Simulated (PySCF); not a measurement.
# What WP04 and PBE0 cost for C6H12Ge

C6H12Ge (SMILES CCC1=C[CH2][GeH2][CH2]1) has 19 atoms, and is taken here as neutral and with spin multiplicity 1. An NMR calculation at the PBE0/pcSseg-1 level (203 basis functions) needed 1.8 min in PySCF, on 1 thread of an Intel Xeon at 2.5 GHz. Every run below took under five minutes.

Neighbour distances: Ge–C 1.97 Å, C–C 1.35 to 1.53 Å, Ge–H 1.54 Å, C–H 1.10 to 1.11 Å. NMR calculations, run with PySCF 2.14.0 (with in-house routines). Settings: pcSseg-1 (203 functions); density fitting.

| Method | Mean C shielding (ppm) | Mean H shielding (ppm) | HOMO–LUMO gap (eV) | Wall time | Hardware | Notes |
| --- | --- | --- | --- | --- | --- | --- |
| PBE0 | 122.6 | 28.86 | 7.34 | 1.8 min | 1 thread, Intel Xeon at 2.5 GHz | continuum solvent, cyclohexane |
| WP04 | 109.1 | 29.36 | 6.37 | 27 s | 1 thread, Arm Neoverse V2 |  |

No ratio is drawn from the two times, since the runs differ in hardware and settings.

Times are wall-clock times, each measured once on a host shared with other jobs, which makes it rough. The results hold for the settings shown, and need not be converged.
